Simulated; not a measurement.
# SrCl2: results and run times by method

The system is a crystal of composition SrCl2. A run at the r²SCAN level (3 atoms, 6×6×6 k mesh) needed 7.3 s, on 1 thread of an AMD EPYC 9R45 (Zen 5), building on an earlier run.

Cell: 3 atoms, space group Fm-3m, edges of 4.976, 4.977 and 4.978 Å, angles of 60°, 29.09 Å³ per atom. Single points, run with an electronic-structure code. Settings: a 6×6×6 k mesh; no spin polarisation. Each one ran with 1 thread of an AMD EPYC 9R45 (Zen 5).

| Method | Basis | Gap (eV) | Pressure (GPa) | Wall time | Notes |
| --- | --- | --- | --- | --- | --- |
| PBE | PAW, 420 eV | 5.24 | – | 3.4 s | started from an earlier run; also analysis of states |
| PBEsol | PAW, 420 eV | 5.04 | −1.9 | 24 s | also forces, stress, bands on a path, DOS, Bader charges, populations and fields on a grid |
| r²SCAN | PAW, 500 eV | 5.86 | – | 7.3 s | started from an earlier run; also analysis of states |

No ratio to PBE is drawn for r²SCAN, since the runs differ in settings.

The r²SCAN run was launched with `dft run input.yaml --threads 1 --pin off --max-ram 2560MiB --backend cpu --events-out ev --progress --plain --runs-dir out`.

Each time is the wall time of a single run on a host shared with other jobs, which makes it rough. The program was a development build of December 2026, and later builds may differ in speed. Gaps are read on the k mesh, which can miss the band edges. Results belong to these settings; their convergence is not shown here.
